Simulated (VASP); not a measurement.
# How long does HSE06 take for BaZrO3?

The system is an interface cell of composition BaZrO3. A run at the HSE06 level (5 atoms, 4×4×2 k mesh) finished in 18 min in VASP, with 1 MPI rank on an Intel Xeon.

Cell: 5 atoms, edges of 4.122, 4.122 and 4.213 Å, angles of 90°. Single points with forces and stress, computed with VASP 6.6.1. Settings: no spin polarisation.
- PBEsol (plane waves to 520 eV with PAW (Ba_sv, O, Zr_sv); 5×5×4 mesh): 20 s with 1 MPI rank on an Intel Xeon (Emerald Rapids); gap 3.20 eV
- r²SCAN (plane waves to 580 eV with PAW (Ba_sv, O, Zr_sv); 4×4×2 mesh): 71 s with 1 MPI rank on an Intel Xeon Platinum 8481C (Sapphire Rapids); gap 3.67 eV
- HSE06 (plane waves to 520 eV with PAW (Ba_sv, O, Zr_sv); 4×4×2 mesh): 18 min with 1 MPI rank on an Intel Xeon; gap 4.65 eV

No ratio to PBEsol is drawn for r²SCAN or HSE06, since the runs differ in hardware and settings. The times of r²SCAN and HSE06 include a first step with PBE, which took 18 s and 17 s.

Each step of the HSE06 run was launched with `mpirun -np 1 vasp_std > vasp.out`.

Each time is the wall time of a single run on a shared host, where other jobs can slow it. Gaps lie between the cell's highest filled and lowest empty level on the k mesh. The 4×4×2 mesh is coarse, and a denser one would cost more. Results belong to these settings; their convergence is not shown here.
